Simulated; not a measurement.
# How long does PBE0 take for C3H6N2S?

C3H6N2S (SMILES CNC1=NCS1) has 12 atoms, and is taken here as neutral and with spin multiplicity 1. A geometry optimisation at the PBE0-D4/def2-SVP level (118 basis functions) finished in 39 s, on 2 threads of an AMD EPYC 7B13 (Zen 3). Every run below took under a minute.

Neighbour distances at the start: C–S 1.70 to 1.79 Å, C–N 1.18 to 1.49 Å, N–H 1.02 Å, C–H 1.05 to 1.17 Å. Geometry optimisations, run with an electronic-structure code.
- PBE-D4 (6-31G, 70 functions): 55 s on 1 thread of an Intel Xeon 6975P-C (Granite Rapids); energy −625.03447 hartree, dipole 1.99 D
- PBE0-D4 (def2-SVP, 118 functions): 39 s on 2 threads of an AMD EPYC 7B13 (Zen 3); energy −624.90475 hartree, dipole 1.91 D

No ratio is drawn from the two times, since the runs differ in hardware and settings.

The PBE0-D4/def2-SVP run was launched with `dft run input.yaml --threads 2 --pin off --max-ram 3072MiB --backend cpu --events-out ev --progress --plain --runs-dir out`.

Each time is the wall time of a single run on a host shared with other jobs, which makes it rough. The times of the program are those of a development build of December 2026. Unless noted, its times include a search for a lower state from other starts. Results belong to these settings; their convergence is not shown here.
